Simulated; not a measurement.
What BLYP and CCSD(T) cost for C2H6B2O

C2H6B2O has 11 atoms, and is taken here as neutral and with spin multiplicity 1. A run at the CCSD(T)/def2-TZVPP level (239 basis functions) needed 8.4 min, on 2 threads of an Arm Neoverse V2. Every run below took under ten minutes.

Neighbour distances include: B–O 1.37 Å, C–C 1.52 Å, B–C 1.45 to 1.71 Å, B–B 1.76 Å. Single points, computed with an electronic-structure code. Each one ran with 2 threads of an Arm Neoverse V2.

Method     Basis                       Energy (hartree)  Correlation energy (hartree)  HOMO–LUMO gap (eV)  Dipole (D)  Wall time  Notes
BLYP-D4    def2-TZVPP (239 functions)  −204.75662        –                             4.53                –           2.8 s
revPBE-D4  def2-TZVPP (239 functions)  −204.79124        –                             4.57                –           2.7 s
B97M-V     def2-TZVPP (239 functions)  −204.83638        –                             5.02                –           12 s
r²SCAN-D4  def2-TZVPP (239 functions)  −204.71103        –                             4.98                1.75        6.5 s      also forces
BHLYP-D4   def2-TZVPP (239 functions)  −204.71852        –                             8.54                –           3.6 s
HSE06-D4   def2-TZVPP (239 functions)  −204.57480        –                             5.81                –           3.5 s
PBE0-D4    def2-TZVPP (239 functions)  −204.58731        –                             6.59                –           3.4 s
PBE-QIDH   def2-TZVPP (239 functions)  −204.54888        –                             –                   –           7.0 s      5 frozen orbitals
MP2        def2-QZVPP (465 functions)  −204.37818        −0.84221                      –                   –           30 s       5 frozen orbitals
RPA@PBE    def2-TZVPP (239 functions)  −204.76688        −1.28709                      –                   –           7.0 s      5 frozen orbitals
CCSD(T)    def2-TZVPP (239 functions)  −204.38289        −0.85646                      –                   –           8.4 min    5 frozen orbitals

At the same numerical settings on the same kind of machine, PBE-QIDH/def2-TZVPP took about 2.5 times as long as BLYP-D4/def2-TZVPP, RPA@PBE/def2-TZVPP about 2.5 times and CCSD(T)/def2-TZVPP about 180 times. No ratio to BLYP-D4/def2-TZVPP is drawn for r²SCAN-D4/def2-TZVPP or MP2/def2-QZVPP, since the runs differ in settings.

Neighbour distances at the start include: B–O 1.38 Å, C–C 1.52 Å, B–C 1.47 to 1.72 Å, B–B 1.78 Å. Geometry optimisations, run with an electronic-structure code.

Method     Basis                      Energy (hartree)  Dipole (D)  Wall time  Hardware
r²SCAN-D4  def2-SVP (100 functions)   −204.47791        1.88        22 s       1 thread, Intel Xeon 6975P-C (Granite Rapids)
PBE0-D4    def2-TZVP (191 functions)  −204.58438        1.74        31 s       2 threads, Arm Neoverse V2

No ratio is drawn from the two times, since the runs differ in hardware and settings.

The CCSD(T)/def2-TZVPP run was launched with:
    dft run in.yaml --threads 2 --pin off --events-out ev --progress --plain --max-ram 4352MiB

Times are wall-clock times, each measured once on a shared host, where other jobs can slow it. The times of the program are those of a development build of December 2026. Unless noted, its times include a search for a lower state from other starts. The results hold for the settings shown, and need not be converged.
